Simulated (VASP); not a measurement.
# What PBE and PBE0 cost for CaPtCl

The system is a crystal of composition CaPtCl. A run at the PBE0 level (6 atoms, 3×3×2 k mesh) needed 27 min in VASP, with 1 MPI rank on an Intel Xeon (Emerald Rapids).

Cell: 6 atoms, space group P4/nmm, edges of 3.975, 3.975 and 6.960 Å, angles of 90°, 18.33 Å³ per atom. Single points with forces and stress, run with VASP 6.6.1. Settings: no spin polarisation.
- PBE (plane waves to 520 eV with PAW (Ca_sv, Cl, Pt); 9×9×5 mesh): 3.6 min with 1 MPI rank on an Intel Xeon Platinum 8259CL (Cascade Lake); no gap, pressure 25.0 GPa, largest force 4.506 eV/Å
- PBE0 (plane waves to 400 eV with PAW (Ca_sv, Cl, Pt); 3×3×2 mesh): 27 min with 1 MPI rank on an Intel Xeon (Emerald Rapids); gap 0.78 eV, pressure 24.3 GPa, largest force 4.554 eV/Å

No cost ratio is given, since the runs differ in hardware and settings. The forces show that the atoms are well away from equilibrium. The time of PBE0 includes a first step with PBE, which took 19 s.

Each step of the PBE0 run was launched with `mpirun -np 1 vasp_std > vasp.out`.

Times are wall-clock times, each measured once on a shared host, where other jobs can slow it. Gaps are read on the k mesh, which can miss the band edges. The results hold for the settings shown, and need not be converged.
